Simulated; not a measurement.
# How long does r²SCAN take for Si2OClF?

Si2OClF (SMILES O=[Si](Cl)[Si]F) has 5 atoms, and is taken here as neutral and with spin multiplicity 1. A run at the r²SCAN-D4/def2-SVP level (82 basis functions) needed 5.1 s, on 1 thread of an AMD EPYC (Zen 3). Every run below took under ten seconds.

Neighbour distances: Si–Cl 2.04 Å, Si–Si 2.28 Å, Si–F 1.64 Å, Si–O 1.51 Å. Single points, run with an electronic-structure code. Each run used 1 thread of an AMD EPYC (Zen 3).

| Method | Basis | Energy (hartree) | HOMO–LUMO gap (eV) | Wall time | Notes |
| --- | --- | --- | --- | --- | --- |
| r²SCAN-D4 | def2-SVP (82 functions) | −1213.67457 | 2.02 | 5.1 s | no search from other starts |
| HF | STO-3G (37 functions) | −1197.63295 | – | 0.45 s |  |

No cost ratio is given, since the runs differ in settings.

The r²SCAN-D4/def2-SVP run was launched with `dft run input.yaml --threads 1 --pin off --max-ram 2610MiB --events-out events.jsonl --progress --plain --runs-dir runs`.

Each time is the wall time of a single run on a shared host, where other jobs can slow it. The times of the program are those of a development build of December 2026. Unless noted, its times include a search for a lower state from other starts. The results hold for the settings shown, and need not be converged.
